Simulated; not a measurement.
# What PBE and PBE0 cost for C36H20S9

C36H20S9 has 65 atoms, and is taken here with a charge of −1 and with spin multiplicity 2. A run at the PBE0-D4/def2-SVP level (766 basis functions) took 18 s, on one NVIDIA H100 GPU and 4 threads of an AMD EPYC 7R13 (Zen 3).

Neighbour distances: C–S 1.73 to 1.75 Å, C–C 1.38 to 1.45 Å, C–H 1.10 Å. Single points, run with an electronic-structure code. Settings: def2-SVP (766 functions); unrestricted; no search from other starts; density fitting. Each run used one NVIDIA H100 GPU and 4 threads of an AMD EPYC 7R13 (Zen 3).

| Method | Energy (hartree) | Wall time | Notes |
| --- | --- | --- | --- |
| PBE-D4 | −4962.44834 | 7.0 s | started from an earlier run |
| PBE0-D4 | −4962.79327 | 18 s |  |
| r²SCAN0-D4 | −4964.34967 | 26 s | started from an earlier run |

No ratio to PBE-D4 is drawn for PBE0-D4 or r²SCAN0-D4, because of different settings or a start from an earlier run.

The PBE0-D4 run was launched with `dft run in.yaml --threads 4 --pin off --events-out ev --progress --plain --max-ram 46080MiB --backend cuda --devices 0, --max-vram 37GiB`.

Times are wall-clock times, each measured once on a shared host, where other jobs can slow it. Other jobs may have used the GPU too. The times of the program are those of a development build of December 2026. Results belong to these settings; their convergence is not shown here.
